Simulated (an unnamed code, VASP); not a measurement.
# How long does HSE06 take for Ca2Cd2F8?

The system is an interface cell of composition Ca2Cd2F8. A run at the HSE06 level (12 atoms, 4×4×1 k mesh) finished in 12 s in the unnamed code, on 7 threads of an Arm Neoverse V2.

Cell: 12 atoms, edges of 3.833, 3.833 and 10.780 Å, angles of 90°. Single point with forces, populations and analysis of states, computed with the unnamed code. Settings: plane waves to 420 eV with PAW; a 4×4×1 k mesh; no spin polarisation. HSE06 took 12 s on 7 threads of an Arm Neoverse V2. Result: gap 6.10 eV, largest force 0.032 eV/Å.

The cell is the same as above. Single point with forces and stress, computed with VASP 6.6.1. Settings: plane waves to 520 eV with PAW (Ca_sv, Cd, F); a 6×6×2 k mesh; no spin polarisation; PBEsol. Result: gap 3.83 eV, largest force 0.017 eV/Å.

The HSE06 run was launched with `dft run in.yaml --threads 7 --pin off --max-ram 13300MiB --runs-dir r --events-out ev --progress --plain`.

Each time is the wall time of a single run on a host shared with other jobs, which makes it rough. The times of the unnamed code are those of a development build of December 2026. Gaps lie between the cell's highest filled and lowest empty level on the k mesh. Results belong to these settings; their convergence is not shown here.
